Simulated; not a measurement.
# What PBE and r²SCAN cost for WC6O6

The system is a periodic cell of composition WC6O6. A relaxation of cell and atoms at the r²SCAN level (52 atoms, 2×2×4 k mesh) took 5.2 min, on 8 threads of an Intel Xeon 6975P-C (Granite Rapids).

Starting cell: 52 atoms, space group Pnma, edges of 12.166, 11.583 and 6.580 Å, angles of 90°, 17.83 Å³ per atom. Relaxations of cell and atoms, computed with an electronic-structure code. Further output: fields on a grid. Settings: a 2×2×4 k mesh; no spin polarisation. Each run used 8 threads of an Intel Xeon 6975P-C (Granite Rapids).

| Method | Basis | Relaxed volume (Å³/atom) | Gap (eV) | Wall time |
| --- | --- | --- | --- | --- |
| PBE-D3(BJ) | PAW, 420 eV | 16.64 | 3.06 | 4.6 min |
| PBEsol | PAW, 420 eV | 19.04 | 3.28 | 6.2 min |
| r²SCAN | PAW, 500 eV | 16.67 | 3.33 | 5.2 min |

No ratio to PBE-D3(BJ) is drawn for r²SCAN, since the runs differ in settings.

The r²SCAN run was launched with `dft run input.yaml --threads 8 --pin off --max-ram 24576MiB --backend cpu --events-out ev --progress --plain --runs-dir out`.

Each time is the wall time of a single run on a shared host, where other jobs can slow it. The times of the program are those of a development build of December 2026. Gaps are read on the k mesh, which can miss the band edges. Results belong to these settings; their convergence is not shown here.
